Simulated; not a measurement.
The cost of calculations on C4H7FS

C4H7FS (SMILES FC1(S)CCC1) has 13 atoms, and is taken here as neutral and with spin multiplicity 1. A run at the CCSD(T)/def2-SVP level (123 basis functions) finished in 54 s, on 2 threads of an AMD EPYC (Zen 3). Every run below took under a minute.

Neighbour distances include: C–S 1.85 Å, C–F 1.37 Å, C–C 1.54 to 1.55 Å, S–H 1.35 Å. Single points, computed with an electronic-structure code. Each run used 2 threads of an AMD EPYC (Zen 3).

Method   Basis                       Energy (hartree)  Correlation energy (hartree)  Wall time  Notes
MP2      def2-TZVPP (295 functions)  −653.69253        −1.10095                      24 s       10 frozen orbitals
CCSD(T)  def2-SVP (123 functions)    −653.11577        −0.95927                      54 s       10 frozen orbitals

No cost ratio is given, since the runs differ in settings.

Another geometry was used too. Neighbour distances include: C–S 1.84 Å, C–F 1.36 Å, C–C 1.53 to 1.54 Å, S–H 1.33 Å. Single point, run with an electronic-structure code. Settings: def2-SVP (123 functions); no search from other starts. r²SCAN-D4 took 5.7 s on 2 threads of an AMD EPYC (Zen 3). Result: energy −654.15667 hartree, HOMO–LUMO gap 5.61 eV.

The CCSD(T)/def2-SVP run was launched with:
    dft run input.yaml --threads 2 --pin off --max-ram 5220MiB --events-out events.jsonl --progress --plain --runs-dir runs

Each time is the wall time of a single run on a shared host, where other jobs can slow it. The times of the program are those of a development build of December 2026. Unless noted, its times include a search for a lower state from other starts. Results belong to these settings; their convergence is not shown here.
